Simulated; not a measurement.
# What PBE and CCSD(T) cost for C2H9InN2O

C2H9InN2O has 15 atoms, and is taken here with a charge of +1 and with spin multiplicity 2. A run at the CCSD(T)/def2-TZVPP level (331 basis functions) took 2.0 min, on one NVIDIA H100 GPU and 2 threads of an AMD EPYC 7R13 (Zen 3). Every run below took under five minutes.

Neighbour distances include: In–O 1.99 Å, In–N 2.01 to 2.02 Å, C–N 1.44 Å, O–H 0.96 Å. Single points, run with an electronic-structure code. Settings: unrestricted; core potential. Hardware for each run: one NVIDIA H100 GPU and 2 threads of an AMD EPYC 7R13 (Zen 3).

| Method | Basis | Energy (hartree) | Correlation energy (hartree) | Wall time | Notes |
| --- | --- | --- | --- | --- | --- |
| PBE-D4 | def2-TZVPP (331 functions) | −456.02381 | – | 16 s |  |
| r²SCAN-D4 | def2-TZVPP (331 functions) | −456.26171 | – | 9.0 s |  |
| B3LYP-D4 | def2-TZVPP (331 functions) | −456.41948 | – | 10 s |  |
| PBE0-D4 | def2-TZVPP (331 functions) | −456.03058 | – | 8.0 s |  |
| ωB97M-V | def2-TZVPP (331 functions) | −456.15816 | – | 9.0 s |  |
| B2PLYP | def2-TZVPP (331 functions) | −455.90310 | – | 14 s | 9 frozen orbitals |
| MP2 | def2-QZVPP (637 functions) | −455.35358 | −1.52349 | 11 s | 9 frozen orbitals |
| CCSD(T) | def2-TZVPP (331 functions) | −455.16757 | −1.35231 | 2.0 min | 9 frozen orbitals |

No ratio to PBE-D4/def2-TZVPP is drawn for the higher levels, because of different settings or searches for a lower state.

The CCSD(T)/def2-TZVPP run was launched with `dft run in.yaml --threads 2 --pin off --events-out ev --progress --plain --max-ram 32768MiB --backend cuda --devices 0, --max-vram 18GiB`.

Each time is the wall time of a single run on a host shared with other jobs, which makes it rough. Other jobs may have used the GPU too. The times of the program are those of a development build of December 2026. Unless noted, its times include a search for a lower state from other starts. The results hold for the settings shown, and need not be converged.
